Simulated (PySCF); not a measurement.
# How long does PBE0 take for C4H9PSi?

C4H9PSi (SMILES C[Si](C)(C)C#P) has 15 atoms, and is taken here as neutral and with spin multiplicity 1. An NMR calculation at the PBE0/pcSseg-1 level (161 basis functions) took 19 s in PySCF, on 1 thread of an Arm Neoverse V1.

Neighbour distances: C–P 1.56 Å, Si–C 1.86 to 1.91 Å, C–H 1.09 Å. NMR calculation with field gradients, run with PySCF 2.14.0 (with in-house routines). Settings: pcSseg-1 (161 functions); density fitting. PBE0 took 19 s on 1 thread of an Arm Neoverse V1. Result: mean C shielding 131.3 ppm, mean H shielding 31.50 ppm, HOMO–LUMO gap 6.21 eV.

Another geometry was used too. Neighbour distances: C–P 1.55 Å, Si–C 1.86 to 1.88 Å, C–H 1.10 Å. Single point, computed with PySCF 2.14.0 (with in-house routines). Settings: ma-def2-TZVP (276 functions); density fitting; continuum solvent, N,N-dimethylformamide. ωB97X-D3(BJ) took 15 s on 1 thread of an Arm Neoverse V2. Result: energy −788.90099 hartree, HOMO–LUMO gap 10.47 eV, dipole 1.36 D.

Times are wall-clock times, each measured once on a host shared with other jobs, which makes it rough. Results belong to these settings; their convergence is not shown here.
